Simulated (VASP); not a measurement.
# Timings for Ca2TiAlSi2O9F: LDA and r²SCAN

The system is a periodic cell of composition Ca2TiAlSi2O9F. A run at the r²SCAN level (32 atoms, 4×3×2 k mesh) finished in 8.0 min in VASP, on one NVIDIA H100 GPU and 4 MPI ranks on an AMD EPYC 7R13 (Zen 3).

Cell: 32 atoms, space group P-1, edges of 5.445, 7.091 and 10.419 Å, angles of 106.5°, 94.1° and 104.6°, 11.53 Å³ per atom. Single points with forces, stress and field gradients, computed with VASP 6.6.1. Settings: a 4×3×2 k mesh; no spin polarisation.
- LDA (plane waves to 520 eV with PAW (Al, Ca_sv, F, O, Si, Ti_sv)): 6.8 min with 4 MPI ranks on an Intel Xeon Platinum 8488C (Sapphire Rapids); gap 3.06 eV, pressure −9.5 GPa, largest force 0.273 eV/Å
- r²SCAN (plane waves to 580 eV with PAW (Al, Ca_sv, F, O, Si, Ti_sv)): 8.0 min on one NVIDIA H100 GPU and 4 MPI ranks on an AMD EPYC 7R13 (Zen 3); gap 3.55 eV, pressure −5.2 GPa, largest force 0.336 eV/Å

No cost ratio is given, since the runs differ in hardware and settings. The time of r²SCAN includes a first step with PBE, which took 3.6 min. A busy host probably lengthened the run of r²SCAN.

Each step of the r²SCAN run was launched with `mpirun -np 4 vasp_std > vasp.out`.

Times are wall-clock times, each measured once on a host shared with other jobs, which makes it rough. Other jobs may have used the GPU too. Gaps are read on the k mesh, which can miss the band edges. Results belong to these settings; their convergence is not shown here.
